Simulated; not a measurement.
# Ge3Si: results and run times by method

The system is a periodic cell of composition Ge3Si. A run at the HSE06 level (16 atoms, 3×3×3 k mesh) finished in 2.2 min, on 16 threads of an Intel Xeon Platinum 8259CL (Cascade Lake). Every run below took under five minutes.

Cell: 16 atoms, space group P1, edges of 7.893, 7.895 and 6.518 Å, angles of 90°, 90° and 120°, 21.98 Å³ per atom. Single point with analysis of states, computed with an electronic-structure code. Settings: plane waves to 420 eV with PAW; a 3×3×3 k mesh; no spin polarisation. HSE06 took 2.2 min on 16 threads of an Intel Xeon Platinum 8259CL (Cascade Lake). Result: gap 0.71 eV.

Starting cell: 16 atoms, space group P1, edges of 7.886, 7.886 and 6.512 Å, angles of 90°, 90° and 120°, 21.92 Å³ per atom. Relaxation of cell and atoms, computed with an electronic-structure code. Settings: plane waves to 420 eV with PAW; a 5×5×6 k mesh; no spin polarisation. PBEsol took 1.9 min on 16 threads of an Intel Xeon Platinum 8259CL (Cascade Lake). Result: relaxed volume 21.98 Å³/atom, gap 0.03 eV.

The HSE06 run was launched with `dft run input.yaml --threads 16 --pin off --max-ram 40960MiB --backend cpu --events-out ev --progress --plain --runs-dir out`.

Times are wall-clock times, each measured once on a host shared with other jobs, which makes it rough. The program was a development build of December 2026, and later builds may differ in speed. Gaps are read on the k mesh, which can miss the band edges. Results belong to these settings; their convergence is not shown here.
